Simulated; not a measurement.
# How long does PBE0 take for Mg8S8?

Mg8S8 has 16 atoms, and is taken here with a charge of −1 and with spin multiplicity 2. A run at the PBE0-D4/def2-SVP level (288 basis functions) took 1.8 min, on 4 threads of an Intel Xeon at 2.5 GHz. Every run below took under five minutes.

Neighbour distances: Mg–S 2.38 to 2.46 Å, Mg–Mg 3.00 to 3.04 Å. Single points, computed with an electronic-structure code. Settings: no search from other starts. Each one ran with 4 threads of an Intel Xeon at 2.5 GHz.

| Method | Basis | Energy (hartree) | Wall time | Notes |
| --- | --- | --- | --- | --- |
| PBE-D4 | def2-SVP (288 functions) | −4783.39447 | 48 s | unrestricted; started from an earlier run |
| B97M-V | cc-pVDZ (288 functions) | −4786.15905 | 4.2 min | restricted open-shell; also forces |
| PBE0-D4 | def2-SVP (288 functions) | −4783.81919 | 1.8 min | unrestricted |

No ratio to PBE-D4/def2-SVP is drawn for B97M-V/cc-pVDZ or PBE0-D4/def2-SVP, since the runs differ in settings.

The PBE0-D4/def2-SVP run was launched with `dft run in.yaml --threads 4 --pin off --events-out ev --progress --plain --max-ram 6963MiB`.

Each time is the wall time of a single run on a shared host, where other jobs can slow it. The program was a development build of December 2026, and later builds may differ in speed. Results belong to these settings; their convergence is not shown here.
